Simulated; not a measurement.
# C3H10AlN: results and run times by method

C3H10AlN (SMILES NCC[CH2][AlH2]) has 15 atoms, and is taken here as neutral and with spin multiplicity 1. A run at the CCSD(T)/def2-TZVPP level (306 basis functions) needed 18 min, on 4 threads of an Arm Neoverse V1.

Neighbour distances include: Al–C 1.97 Å, C–N 1.44 Å, C–C 1.52 to 1.53 Å, Al–H 1.59 Å. Single points, run with an electronic-structure code. Each one ran with 4 threads of an Arm Neoverse V1.

| Method | Basis | Energy (hartree) | Correlation energy (hartree) | HOMO–LUMO gap (eV) | Dipole (D) | Wall time | Notes |
| --- | --- | --- | --- | --- | --- | --- | --- |
| PBE-D4 | def2-TZVPP (306 functions) | −417.19740 | – | 4.09 | 1.12 | 3.7 s | also forces |
| r²SCAN-D4 | def2-TZVPP (306 functions) | −417.43407 | – | 4.72 | 1.04 | 7.0 s | also forces |
| B3LYP-D4 | def2-TZVPP (306 functions) | −417.61911 | – | 5.83 | 0.88 | 7.5 s | also forces |
| PBE0-D4 | def2-TZVPP (306 functions) | −417.24820 | – | 6.26 | – | 4.4 s |  |
| ωB97X-V | def2-TZVPP (306 functions) | −417.47929 | – | 10.59 | – | 12 s |  |
| B2PLYP | def2-TZVPP (306 functions) | −417.28688 | – | – | – | 8.0 s | 9 frozen orbitals |
| MP2 | def2-QZVPP (598 functions) | −416.73912 | −0.88347 | – | – | 39 s | 9 frozen orbitals |
| CCSD(T) | def2-TZVPP (306 functions) | −416.75890 | −0.91896 | – | – | 18 min | 9 frozen orbitals |

On like hardware and at like settings, r²SCAN-D4/def2-TZVPP took about 1.9 times as long as PBE-D4/def2-TZVPP, and B3LYP-D4/def2-TZVPP about 2.1 times. No ratio to PBE-D4/def2-TZVPP is drawn for the other higher levels, since the runs differ in settings.

The CCSD(T)/def2-TZVPP run was launched with `dft run in.yaml --threads 4 --pin off --events-out ev --progress --plain --max-ram 10444MiB`.

Each time is the wall time of a single run on a host shared with other jobs, which makes it rough. The program was a development build of December 2026, and later builds may differ in speed. Unless noted, its times include a search for a lower state from other starts. Results belong to these settings; their convergence is not shown here.
